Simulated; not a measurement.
# How long does BHLYP take for ZrNH5O2Cl2?

ZrNH5O2Cl2 has 11 atoms, and is taken here as neutral and with spin multiplicity 1. A geometry optimisation at the BHLYP-D4/def2-SVP level (134 basis functions) took 85 s, on 4 threads of an Arm Neoverse N1.

Neighbour distances at the start: Zr–Cl 2.37 to 2.48 Å, Zr–O 1.88 to 1.90 Å, O–H 0.95 Å, N–H 1.01 to 1.03 Å. No bond of normal length joins ZrH2O2Cl2 and NH3, which come within 2.57 Å. Geometry optimisation, computed with an electronic-structure code. Settings: def2-SVP (134 functions); core potential. BHLYP-D4 took 85 s on 4 threads of an Arm Neoverse N1. Result: energy −1175.35940 hartree, dipole 3.32 D.

Neighbour distances at the start: Zr–Cl 2.40 to 2.49 Å, Zr–O 1.89 to 1.90 Å, O–H 0.94 Å, N–H 1.00 to 1.02 Å. No bond of normal length joins ZrH2O2Cl2 and NH3, which come within 2.58 Å. Geometry optimisation, run with an electronic-structure code. Settings: def2-SVP (134 functions); core potential. HF took 32 s on 2 threads of an Intel Xeon Platinum 8375C (Ice Lake). Result: energy −1172.47692 hartree, dipole 5.11 D.

The BHLYP-D4 run was launched with `dft run input.yaml --threads 4 --pin off --max-ram 5120MiB --backend cpu --events-out ev --progress --plain --runs-dir out`.

Each time is the wall time of a single run on a shared host, where other jobs can slow it. The times of the program are those of a development build of December 2026. Unless noted, its times include a search for a lower state from other starts. Results belong to these settings; their convergence is not shown here.
